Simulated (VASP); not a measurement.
# What PBE and r²SCAN cost for CrC2

The system is a crystal of composition CrC2. A run at the r²SCAN level (6 atoms, 12×12×4 k mesh) took 12 min in VASP, with 1 MPI rank on an Intel Xeon.

Cell: 6 atoms, space group P-3m1, edges of 2.532, 2.532 and 9.991 Å, angles of 90°, 90° and 120°, 9.24 Å³ per atom. Single points with forces, stress and populations, computed with VASP 6.6.1. Settings: a 12×12×4 k mesh; spin-polarised.
- PBE (plane waves to 600 eV with PAW (C, Cr_pv)): 4.2 min with 1 MPI rank on an AMD EPYC (Zen 5); no gap, pressure −0.6 GPa, largest force 0.173 eV/Å, net moment 0.00 μB
- r²SCAN (plane waves to 660 eV with PAW (C, Cr_pv); also fields on a grid): 12 min with 1 MPI rank on an Intel Xeon; no gap, pressure −3.4 GPa, largest force 0.067 eV/Å, net moment 1.48 μB

No cost ratio is given, since the runs differ in hardware and settings. The time of r²SCAN includes a first step with PBE, which took 3.0 min.

Each step of the r²SCAN run was launched with `mpirun -np 1 vasp_std > vasp.out`.

Times are wall-clock times, each measured once on a shared host, where other jobs can slow it. Some runs may not have reached the lowest state. The results hold for the settings shown, and need not be converged.
